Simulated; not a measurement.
# Timings for BSi2H3O: HF and r²SCAN

BSi2H3O (SMILES [BH2-]1[Si+]2O[SiH]12) has 7 atoms, and is taken here as neutral and with spin multiplicity 1. A run at the r²SCAN-D4/def2-SVP level (79 basis functions) finished in 1.3 s, on 2 threads of an Arm Neoverse V1. Every run below took under ten seconds.

Neighbour distances include: Si–Si 2.70 Å, Si–O 1.58 to 1.97 Å, B–Si 1.98 to 2.04 Å, Si–H 1.47 Å. Single points, computed with an electronic-structure code. Each run used 2 threads of an Arm Neoverse V1.
- r²SCAN-D4 (def2-SVP, 79 functions; no search from other starts): 1.3 s; energy −680.43950 hartree
- HF (STO-3G, 31 functions): 0.12 s; energy −671.08349 hartree

No ratio is drawn from the two times, since the runs differ in settings.

The r²SCAN-D4/def2-SVP run was launched with `dft run input.yaml --threads 2 --pin off --max-ram 4350MiB --events-out events.jsonl --progress --plain --runs-dir runs`.

Times are wall-clock times, each measured once on a host shared with other jobs, which makes it rough. The times of the program are those of a development build of December 2026. Unless noted, its times include a search for a lower state from other starts. Results belong to these settings; their convergence is not shown here.
